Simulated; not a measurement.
# How long does CCSD(T) take for CLiO2?

CLiO2 (SMILES [Li][O][C+]=O) has 4 atoms, and is taken here with a charge of +1 and with spin multiplicity 3, which need not be its ground state. A run at the CCSD(T)/def2-TZVPP level (112 basis functions) took 26 s, on 1 thread of an Intel Xeon Platinum 8488C (Sapphire Rapids). Every run below took under a minute.

Neighbour distances: C–O 1.23 to 1.26 Å, Li–O 1.87 Å. Single points, run with an electronic-structure code. Settings: unrestricted. Hardware for each run: 1 thread of an Intel Xeon Platinum 8488C (Sapphire Rapids).
- PBE0 (def2-TZVPD, 134 functions; also forces): 4.8 s; energy −195.59548 hartree
- CCSD(T) (def2-TZVPP, 112 functions; 3 frozen orbitals): 26 s; energy −195.46177 hartree, correlation energy −0.61419 hartree

No ratio is drawn from the two times, since the runs differ in settings.

The CCSD(T)/def2-TZVPP run was launched with `dft run input.yaml --threads 1 --pin off --max-ram 2610MiB --events-out events.jsonl --progress --plain --runs-dir runs`.

Times are wall-clock times, each measured once on a host shared with other jobs, which makes it rough. The program was a development build of December 2026, and later builds may differ in speed. Unless noted, its times include a search for a lower state from other starts. Results belong to these settings; their convergence is not shown here.
